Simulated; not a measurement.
What BLYP and CCSD(T) cost for C2H5BN2

C2H5BN2 has 10 atoms, and is taken here as neutral and with spin multiplicity 1. A run at the CCSD(T)/def2-TZVPP level (225 basis functions) finished in 2.6 min, on 2 threads of an Arm Neoverse V1. Every run below took under five minutes.

Neighbour distances include: C–N 1.32 to 1.50 Å, B–N 1.81 Å, B–C 1.51 to 1.56 Å, N–H 1.00 to 1.01 Å. Single points, computed with an electronic-structure code. Hardware for each run: 2 threads of an Arm Neoverse V1.

Method     Basis                       Energy (hartree)  Correlation energy (hartree)  HOMO–LUMO gap (eV)  Dipole (D)  Wall time  Notes
BLYP-D4    def2-TZVPP (225 functions)  −213.54006        –                             4.41                –           3.1 s
revPBE-D4  def2-TZVPP (225 functions)  −213.57167        –                             4.45                –           2.9 s
B97M-V     def2-TZVPP (225 functions)  −213.60153        –                             4.96                –           13 s
r²SCAN-D4  def2-TZVPP (225 functions)  −213.48171        –                             4.86                2.89        6.5 s      also forces
HSE06-D4   def2-TZVPP (225 functions)  −213.34303        –                             5.88                –           4.0 s
PBE0-D4    def2-TZVPP (225 functions)  −213.35524        –                             6.66                –           3.7 s
ωB97X-V    def2-TZVPP (225 functions)  −213.54048        –                             11.09               –           11 s
B2PLYP     def2-TZVPP (225 functions)  −213.42171        –                             –                   –           8.0 s      5 frozen orbitals
MP2        def2-QZVPP (435 functions)  −213.14805        −0.88857                      –                   –           31 s       5 frozen orbitals
RPA@PBE    def2-TZVPP (225 functions)  −213.53443        −1.33475                      –                   –           7.5 s      5 frozen orbitals
CCSD(T)    def2-TZVPP (225 functions)  −213.14718        −0.89735                      –                   –           2.6 min    5 frozen orbitals

On like hardware and at like settings, B2PLYP/def2-TZVPP took about 2.6 times as long as BLYP-D4/def2-TZVPP, RPA@PBE/def2-TZVPP about 2.4 times and CCSD(T)/def2-TZVPP about 51 times. No ratio to BLYP-D4/def2-TZVPP is drawn for r²SCAN-D4/def2-TZVPP or MP2/def2-QZVPP, since the runs differ in settings.

The CCSD(T)/def2-TZVPP run was launched with:
    dft run in.yaml --threads 2 --pin off --events-out ev --progress --plain --max-ram 4352MiB

Times are wall-clock times, each measured once on a host shared with other jobs, which makes it rough. The times of the program are those of a development build of December 2026. Unless noted, its times include a search for a lower state from other starts. Results belong to these settings; their convergence is not shown here.
